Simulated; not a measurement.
# What PBE and HSE06 cost for La35HO54

The system is a supercell of composition La35HO54 with a charge of −2 per cell. A run at the HSE06 level (90 atoms, 1×1×1 k mesh) finished in 7.4 min, on 8 threads of an Arm Neoverse V2, building on an earlier run. Every run below took under ten minutes.

Cell: 90 atoms, edges of 11.822, 11.822 and 12.376 Å, angles of 90°, 90° and 120°, 16.64 Å³ per atom. Single points with forces, computed with an electronic-structure code. Settings: a 1×1×1 k mesh; no spin polarisation. Hardware for each run: 8 threads of an Arm Neoverse V2.

| Method | Basis | Gap (eV) | Largest force (eV/Å) | Wall time | Notes |
| --- | --- | --- | --- | --- | --- |
| PBE | PAW (an earlier set), 420 eV | 3.75 | 0.025 | 8.5 s | started from an earlier run |
| r²SCAN | PAW (an earlier set), 500 eV | 4.11 | 0.375 | 29 s |  |
| HSE06 | PAW (an earlier set), 420 eV | 5.18 | 0.554 | 7.4 min | started from an earlier run; also populations and analysis of states |

No ratio to PBE is drawn for r²SCAN or HSE06, since the runs differ in settings. From PBE to HSE06 the gap goes from 3.75 to 5.18 eV.

The HSE06 run was launched with `dft run input.yaml --threads 8 --pin off --max-ram 19783MiB --backend cpu --events-out ev --progress --plain --runs-dir out`.

Each time is the wall time of a single run on a host shared with other jobs, which makes it rough. The times of the program are those of a development build of December 2026. Gaps lie between the cell's highest filled and lowest empty level on the k mesh. The results hold for the settings shown, and need not be converged.
